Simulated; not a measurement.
# C6H3FS at 3 levels of theory: results, times and hardware

C6H3FS (SMILES C#Cc1cc(F)cs1) has 11 atoms, and is taken here as neutral and with spin multiplicity 1. A run at the CCSD(T)/def2-SVP level (131 basis functions) needed 20 s, on 4 threads of an Arm Neoverse V2. Every run below took under a minute.

Neighbour distances: C–S 1.73 to 1.75 Å, C–F 1.33 Å, C–C 1.22 to 1.42 Å, C–H 1.07 to 1.09 Å. Single points, computed with an electronic-structure code. Each one ran with 4 threads of an Arm Neoverse V2.

| Method | Basis | Energy (hartree) | Correlation energy (hartree) | Wall time | Notes |
| --- | --- | --- | --- | --- | --- |
| MP2 | def2-TZVPP (301 functions) | −727.30903 | −1.34263 | 7.5 s | 12 frozen orbitals |
| CCSD(T) | def2-SVP (131 functions) | −726.60466 | −1.15960 | 20 s | 12 frozen orbitals |

No ratio is drawn from the two times, since the runs differ in settings.

Another geometry was used too. Neighbour distances: C–S 1.71 to 1.74 Å, C–F 1.34 Å, C–C 1.20 to 1.41 Å, C–H 1.05 to 1.07 Å. Single point, run with an electronic-structure code. Settings: def2-SVP (131 functions); no search from other starts. r²SCAN-D4 took 1.7 s on 4 threads of an Arm Neoverse V2. Result: energy −727.81468 hartree.

The CCSD(T)/def2-SVP run was launched with `dft run input.yaml --threads 4 --pin off --max-ram 7830MiB --events-out events.jsonl --progress --plain --runs-dir runs`.

Each time is the wall time of a single run on a host shared with other jobs, which makes it rough. The program was a development build of December 2026, and later builds may differ in speed. Unless noted, its times include a search for a lower state from other starts. The results hold for the settings shown, and need not be converged.
